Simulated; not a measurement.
# Timings for Al2N: PBE, CCSD(T) and more

Al2N has 3 atoms, and is taken here with a charge of −1 and with spin multiplicity 1. A run at the CCSD(T)/def2-TZVPD level (123 basis functions) needed 1.4 s, on 4 threads of an Arm Neoverse V2, building on an earlier run. Every run below took under ten seconds.

Neighbour distances: Al–N 1.71 Å. Single points, run with an electronic-structure code. Settings: def2-TZVPD (123 functions). Each one ran with 4 threads of an Arm Neoverse V2.

| Method | Energy (hartree) | Correlation energy (hartree) | HOMO–LUMO gap (eV) | Wall time | Notes |
| --- | --- | --- | --- | --- | --- |
| PBE-D4 | −539.37912 | – | 2.51 | 0.70 s | no search from other starts; started from an earlier run |
| r²SCAN-D4 | −539.61750 | – | 2.78 | 1.4 s | no search from other starts; started from an earlier run |
| PBE0-D4 | −539.41337 | – | 3.98 | 0.75 s |  |
| CCSD(T) | −538.72905 | −0.37186 | – | 1.4 s | 11 frozen orbitals; no search from other starts; started from an earlier run |

No ratio to PBE-D4 is drawn for r²SCAN-D4, PBE0-D4 or CCSD(T), because of different settings or a start from an earlier run. The highest filled level lies above zero in at least one run, where the extra charge is then held only by the finite basis.

The CCSD(T) run was launched with `dft run in.yaml --threads 4 --pin off --events-out ev --progress --plain --max-ram 3916MiB`.

Times are wall-clock times, each measured once on a shared host, where other jobs can slow it. The times of the program are those of a development build of December 2026. Unless noted, its times include a search for a lower state from other starts. Results belong to these settings; their convergence is not shown here.
